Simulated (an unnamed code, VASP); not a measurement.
# FeGa at 2 levels of theory: results, times and hardware

The system is a crystal of composition FeGa. A run at the r²SCAN level (2 atoms, 6×6×6 k mesh) finished in 2.0 s in the unnamed code, on 1 thread of an Arm Neoverse V2.

Starting cell: 4 atoms, space group Pm-3m, edges of 4.074 Å, angles of 60°, 11.95 Å³ per atom. Relaxation of cell and atoms, run with VASP 6.6.1. Further output: populations. Settings: plane waves to 600 eV with PAW (Fe, Ga_d); a 3×3×3 k mesh; spin-polarised; PBE+U (U = 2 eV on Fe) with 1 MPI rank on an AMD EPYC 7R13 (Zen 3). Result: relaxed volume 13.47 Å³/atom, no gap.

Another cell: 2 atoms, space group Pm-3m, edges of 3.064 Å, angles of 90°, 14.38 Å³ per atom. Single point with forces and stress, run with the unnamed code. Settings: plane waves to 500 eV with PAW; a 6×6×6 k mesh; no spin polarisation. r²SCAN took 2.0 s on 1 thread of an Arm Neoverse V2. Result: no gap, pressure −26.0 GPa.

The r²SCAN run was launched with `dft run input.yaml --threads 1 --pin off --max-ram 2560MiB --backend cpu --events-out ev --progress --plain --runs-dir out`.

Times are wall-clock times, each measured once on a host shared with other jobs, which makes it rough. The unnamed code was a development build of December 2026, and later builds may differ in speed. The 3×3×3 mesh is coarse, and a denser one would cost more. The results hold for the settings shown, and need not be converged.
